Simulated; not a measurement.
# The cost of calculations on Sn3Ge2Te5

The system is a crystal of composition Sn3Ge2Te5. A run at the r²SCAN level (10 atoms, 12×12×12 k mesh) took 22 min, on 4 threads of an Arm Neoverse N1.

Cell: 10 atoms, space group R-3m, edges of 18.272 Å, angles of 13.9°, 30.52 Å³ per atom. Single points with forces and stress, run with an electronic-structure code. Settings: no spin polarisation. Hardware for each run: 4 threads of an Arm Neoverse N1.

| Method | Basis | k mesh | Gap (eV) | Pressure (GPa) | Largest force (eV/Å) | Wall time | Notes |
| --- | --- | --- | --- | --- | --- | --- | --- |
| PBE | PAW, 420 eV | 6×6×6 | 0.17 | 0.0 | 0.013 | 21 s |  |
| r²SCAN | PAW, 500 eV | 12×12×12 | 0.26 | −0.9 | 0.050 | 22 min | also bands on a path, DOS, Bader charges, populations and fields on a grid |

No ratio is drawn from the two times, since the runs differ in settings.

The r²SCAN run was launched with `dft run input.yaml --threads 4 --pin off --max-ram 8192MiB --backend cpu --events-out ev --progress --plain --runs-dir out`.

Times are wall-clock times, each measured once on a host shared with other jobs, which makes it rough. The times of the program are those of a development build of December 2026. Gaps are read on the k mesh, which can miss the band edges. Results belong to these settings; their convergence is not shown here.
